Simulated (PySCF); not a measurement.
# How long does ωB97X take for AuH4O2?

AuH4O2 has 7 atoms, and is taken here with a charge of +1 and with spin multiplicity 1. A run at the ωB97X level (80 basis functions) needed 17 s in PySCF, on 2 threads of an Intel Xeon at 2.5 GHz (Skylake/Cascade Lake), building on an earlier run. Every run below took under a minute.

Neighbour distances: Au–O 2.08 Å, O–H 0.97 Å. Single points with forces, computed with PySCF 2.14.0. Settings: Au def2-SVP with ECP60, O def2-SVP, H def2-SVP (80 functions); density fitting; started from an earlier run. Hardware for each run: 2 threads of an Intel Xeon at 2.5 GHz (Skylake/Cascade Lake).

| Method | Energy (hartree) | HOMO–LUMO gap (eV) | Wall time |
| --- | --- | --- | --- |
| BLYP | −288.18220 | 4.09 | 18 s |
| BP86 | −288.37621 | 4.20 | 17 s |
| TPSS | −288.21186 | 4.30 | 28 s |
| ωB97X | −288.22804 | 11.36 | 17 s |

No ratio to BLYP is drawn for TPSS or ωB97X, because of a start from an earlier run.

The ωB97X run was launched with `OMP_NUM_THREADS=2 python run.py`.

Each time is the wall time of a single run on a shared host, where other jobs can slow it. The results hold for the settings shown, and need not be converged.
